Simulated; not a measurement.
How long does r²SCAN take for BeF2?

The system is a crystal of composition BeF2. A run at the r²SCAN level (6 atoms, 6×6×6 k mesh) finished in 7.8 s, on 1 thread of an Arm Neoverse V1, building on an earlier run.

Cell: 6 atoms, space group Fd-3m, edges of 5.091 Å, angles of 60°, 15.55 Å³ per atom. Single points, computed with an electronic-structure code. Settings: a 6×6×6 k mesh; no spin polarisation. Hardware for each run: 1 thread of an Arm Neoverse V1.

Method  Basis        Gap (eV)  Pressure (GPa)  Wall time  Notes
PBE     PAW, 420 eV  7.73      0.0             45 s       also forces, stress, bands on a path, DOS, Bader charges, populations and fields on a grid
r²SCAN  PAW, 500 eV  8.60      –               7.8 s      started from an earlier run; also analysis of states

No cost ratio is given, since the runs differ in settings.

The r²SCAN run was launched with:
    dft run input.yaml --threads 1 --pin off --max-ram 2560MiB --backend cpu --events-out ev --progress --plain --runs-dir out

Times are wall-clock times, each measured once on a shared host, where other jobs can slow it. The times of the program are those of a development build of December 2026. Gaps are read on the k mesh, which can miss the band edges. Results belong to these settings; their convergence is not shown here.
